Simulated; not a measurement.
# How long does CCSDT(Q) take for GaSiHO?

GaSiHO has 4 atoms, and is taken here with a charge of +1 and with spin multiplicity 2. A run at the CCSDT(Q)/cc-pVDZ level (64 basis functions) took 2.8 min, on 1 thread of an Arm Neoverse V1. Every run below took under five minutes.

Neighbour distances: Ga–O 1.82 Å, Si–O 1.63 Å, Si–H 1.50 Å. Single points, run with an electronic-structure code. Each one ran with 1 thread of an Arm Neoverse V1.

| Method | Basis | Energy (hartree) | Correlation energy (hartree) | Wall time | Notes |
| --- | --- | --- | --- | --- | --- |
| PBE | cc-pVDZ (64 functions) | −2289.36114 | – | 2.6 s | unrestricted |
| revPBE | cc-pVDZ (64 functions) | −2289.65771 | – | 2.8 s | unrestricted |
| r²SCAN | cc-pVDZ (64 functions) | −2289.79584 | – | 9.5 s | unrestricted; also forces |
| HF | cc-pVDZ (64 functions) | −2287.37201 | – | 4.3 s | unrestricted |
| B3LYP | cc-pVDZ (64 functions) | −2289.94947 | – | 4.0 s | unrestricted |
| PBE0 | cc-pVDZ (64 functions) | −2289.41811 | – | 4.8 s | unrestricted; also forces |
| ωB97M-V | cc-pVDZ (64 functions) | −2289.73897 | – | 21 s | unrestricted; also forces |
| B2PLYP | cc-pVDZ (64 functions) | −2289.28168 | – | 5.5 s | 20 frozen orbitals; unrestricted |
| MP2 | STO-3G (33 functions) | −2260.92062 | −0.11326 | 1.8 s | no frozen orbitals; unrestricted; no search from other starts; also forces |
| RPA@PBE | cc-pVDZ (64 functions) | −2287.81684 | −0.49348 | 4.6 s | 20 frozen orbitals; unrestricted |
| MRCISD+Q(9,9) | cc-pVDZ (64 functions) | −2287.69176 | – | 32 s | frozen core; restricted open-shell |
| CCSD(T) | cc-pVDZ (64 functions) | −2287.69281 | −0.32081 | 18 s | 20 frozen orbitals; unrestricted; also forces |
| CCSDT(Q) | cc-pVDZ (64 functions) | −2287.69497 | −0.32295 | 2.8 min | 20 frozen orbitals; unrestricted |

No ratio to PBE/cc-pVDZ is drawn for the higher levels, because of different settings or searches for a lower state. ⟨S²⟩ of the unrestricted determinant reaches 1.61, against 0.75 for a pure spin state. CCSDT(Q)/cc-pVDZ lies 2.16 millihartree below CCSD(T)/cc-pVDZ.

The CCSDT(Q)/cc-pVDZ run was launched with `dft run in.yaml --threads 1 --pin off --events-out ev --progress --plain --max-ram 2393MiB`.

Times are wall-clock times, each measured once on a shared host, where other jobs can slow it. The program was a development build of December 2026, and later builds may differ in speed. Unless noted, its times include a search for a lower state from other starts. The results hold for the settings shown, and need not be converged.
